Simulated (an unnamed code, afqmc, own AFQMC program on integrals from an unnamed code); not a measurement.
# How long does CCSD(T) take for GeSiH5O?

GeSiH5O (SMILES [SiH3][O][GeH2]) has 8 atoms, and is taken here as neutral and with spin multiplicity 2. A run at the CCSD(T)/def2-TZVPP level (191 basis functions) took 1.9 min in the unnamed code, on 4 threads of an Intel Xeon Platinum 8259CL (Cascade Lake).

Neighbour distances: Ge–O 1.78 Å, Si–O 1.64 Å, Ge–H 1.55 Å, Si–H 1.48 to 1.49 Å. Single points, computed with the unnamed code. Settings: unrestricted. Each one ran with 4 threads of an Intel Xeon Platinum 8259CL (Cascade Lake).

| Method | Basis | Energy (hartree) | Correlation energy (hartree) | Dipole (D) | Wall time | Notes |
| --- | --- | --- | --- | --- | --- | --- |
| BLYP-D4 | def2-TZVPP (191 functions) | −2444.82280 | – | – | 2.4 s |  |
| revPBE-D4 | def2-TZVPP (191 functions) | −2444.54119 | – | – | 2.3 s |  |
| B97M-V | def2-TZVPP (191 functions) | −2444.29121 | – | – | 7.5 s |  |
| r²SCAN-D4 | def2-TZVPP (191 functions) | −2444.70433 | – | 0.92 | 4.5 s | also forces |
| BHLYP-D4 | def2-TZVPP (191 functions) | −2444.73055 | – | – | 3.4 s |  |
| HSE06-D4 | def2-TZVPP (191 functions) | −2444.29908 | – | – | 3.8 s |  |
| PBE0-D4 | def2-TZVPP (191 functions) | −2444.30921 | – | – | 3.7 s |  |
| PBE-QIDH | def2-TZVPP (191 functions) | −2443.88462 | – | – | 4.7 s | 15 frozen orbitals |
| MP2 | def2-QZVPP (366 functions) | −2443.09610 | −0.89087 | – | 18 s | 15 frozen orbitals |
| RPA@PBE | def2-TZVPP (191 functions) | −2443.09865 | −1.01360 | – | 4.6 s | 15 frozen orbitals |
| CCSD(T) | def2-TZVPP (191 functions) | −2442.80110 | −0.65191 | – | 1.9 min | 15 frozen orbitals |

No ratio to BLYP-D4/def2-TZVPP is drawn for the higher levels, because of different settings or searches for a lower state.

Another geometry was used too. Neighbour distances: Ge–O 1.78 Å, Si–O 1.66 Å, Ge–H 1.55 to 1.56 Å, Si–H 1.49 to 1.50 Å. Single point, run with afqmc (an in-house AFQMC program). Settings: def2-TZVP (146 functions); unrestricted; 19 correlated electrons; integrals made beforehand. AFQMC/CISD (phaseless, with the CISD trial state; statistical error 0.39 millihartree) on one NVIDIA H100 GPU and 2 threads of an AMD EPYC 7R13 (Zen 3). Result: energy −2442.65514 hartree.

The CCSD(T)/def2-TZVPP run was launched with `dft run in.yaml --threads 4 --pin off --events-out ev --progress --plain --max-ram 10444MiB`.

Times are wall-clock times, each measured once on a shared host, where other jobs can slow it. The times of the unnamed code are those of a development build of December 2026. Unless noted, its times include a search for a lower state from other starts. The results hold for the settings shown, and need not be converged.
